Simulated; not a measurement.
The cost of calculations on Rb3As

The system is a crystal of composition Rb3As. A run at the r²SCAN level (8 atoms, 6×6×4 k mesh) finished in 29 s, on 2 threads of an Arm Neoverse V1. Every run below took under a minute.

Cell: 8 atoms, space group P6_3/mmc, edges of 6.082, 6.082 and 10.740 Å, angles of 90°, 90° and 120°, 43.00 Å³ per atom. Single points with forces, stress and bands on a path, run with an electronic-structure code. Settings: a 6×6×4 k mesh; no spin polarisation. Each run used 2 threads of an Arm Neoverse V1.

Method  Basis        Gap (eV)  Pressure (GPa)  Largest force (eV/Å)  Wall time
PBE     PAW, 420 eV  none      0.5             0.052                 14 s
r²SCAN  PAW, 500 eV  0.17      0.0             0.000                 29 s

No ratio is drawn from the two times, since the runs differ in settings.

The r²SCAN run was launched with:
    dft run input.yaml --threads 2 --pin off --max-ram 3686MiB --backend cpu --events-out ev --progress --plain --runs-dir out

Each time is the wall time of a single run on a shared host, where other jobs can slow it. The times of the program are those of a development build of December 2026. Gaps are read on the k mesh, which can miss the band edges. Results belong to these settings; their convergence is not shown here.
